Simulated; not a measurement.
# The cost of calculations on C6H6N

C6H6N (SMILES [CH2]c1ccccn1) has 13 atoms, and is taken here as neutral and with spin multiplicity 2. A run at the B2PLYP/def2-TZVPP level finished in 6.5 s, on 4 threads of an AMD EPYC 9R45 (Zen 5).

Neighbour distances: C–N 1.32 to 1.36 Å, C–C 1.38 to 1.41 Å, C–H 1.08 to 1.09 Å. Single points, run with an electronic-structure code. Settings: def2-TZVPP; unrestricted. Hardware for each run: 4 threads of an AMD EPYC 9R45 (Zen 5).

| Method | Energy (hartree) | Wall time | Notes |
| --- | --- | --- | --- |
| LDA | −284.46524 | 1.9 s |  |
| PBE-D4 | −286.70038 | 2.6 s |  |
| r²SCAN-D4 | −286.89603 | 4.2 s |  |
| B3LYP-D4 | −287.08282 | 4.0 s |  |
| PBE0-D4 | −286.72244 | 3.6 s |  |
| ωB97M-V | −286.93772 | 9.1 s |  |
| B2PLYP | −286.80327 | 6.5 s | 7 frozen orbitals |

No ratio to PBE-D4 is drawn for the higher levels, because of searches for a lower state.

The B2PLYP run was launched with `dft run input.yaml --threads 4 --pin off --max-ram 10240MiB --backend cpu --events-out ev --progress --plain --runs-dir out`.

Times are wall-clock times, each measured once on a host shared with other jobs, which makes it rough. The program was a development build of December 2026, and later builds may differ in speed. Unless noted, its times include a search for a lower state from other starts. The results hold for the settings shown, and need not be converged.
